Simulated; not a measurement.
# Ni12BSi24 at 3 levels of theory: results, times and hardware

The system is a supercell of composition Ni12BSi24. A run at the r²SCAN level (37 atoms, 3×3×2 k mesh) finished in 53 s, on 8 threads of an Intel Xeon Platinum 8259CL (Cascade Lake). Every run below took under a minute.

Cell: 37 atoms, edges of 7.697, 7.697 and 11.546 Å, angles of 60°, 13.07 Å³ per atom. Single points with forces, computed with an electronic-structure code. Settings: a 3×3×2 k mesh; no spin polarisation. Each one ran with 8 threads of an Intel Xeon Platinum 8259CL (Cascade Lake).

| Method | Basis | Gap (eV) | Largest force (eV/Å) | Wall time |
| --- | --- | --- | --- | --- |
| LDA | PAW (an earlier set), 420 eV | none | 0.284 | 17 s |
| PBEsol | PAW (an earlier set), 420 eV | none | 0.060 | 17 s |
| r²SCAN | PAW (an earlier set), 500 eV | none | 0.279 | 53 s |

No ratio to LDA is drawn for r²SCAN, since the runs differ in settings.

The r²SCAN run was launched with `dft run input.yaml --threads 8 --pin off --max-ram 19783MiB --backend cpu --events-out ev --progress --plain --runs-dir out`.

Times are wall-clock times, each measured once on a host shared with other jobs, which makes it rough. The times of the program are those of a development build of December 2026. Results belong to these settings; their convergence is not shown here.
